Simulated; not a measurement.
# Timings for Ti2As4Te: PBE and r²SCAN

The system is a crystal of composition Ti2As4Te. A run at the r²SCAN level (7 atoms, 10×10×6 k mesh) finished in 6.2 min, on 1 thread of an Intel Xeon at 2.5 GHz (Skylake/Cascade Lake). Every run below took under ten minutes.

Cell: 7 atoms, space group C2/m, edges of 6.989, 6.989 and 7.293 Å, angles of 114.7°, 114.7° and 30.3°, 23.13 Å³ per atom. Single points with forces and stress, computed with an electronic-structure code. Settings: no spin polarisation.
- PBE (plane waves to 420 eV with PAW; 6×6×4 mesh): 13 s on 4 threads of an Intel Xeon at 2.5 GHz (Skylake/Cascade Lake); no gap, pressure 0.0 GPa, largest force 0.015 eV/Å
- r²SCAN (plane waves to 500 eV with PAW; 10×10×6 mesh): 6.2 min on 1 thread of an Intel Xeon at 2.5 GHz (Skylake/Cascade Lake); no gap, pressure −0.9 GPa, largest force 0.288 eV/Å

No ratio is drawn from the two times, since the runs differ in hardware and settings.

The r²SCAN run was launched with `dft run input.yaml --threads 1 --pin off --max-ram 2560MiB --backend cpu --events-out ev --progress --plain --runs-dir out`.

Times are wall-clock times, each measured once on a shared host, where other jobs can slow it. The times of the program are those of a development build of December 2026. The results hold for the settings shown, and need not be converged.
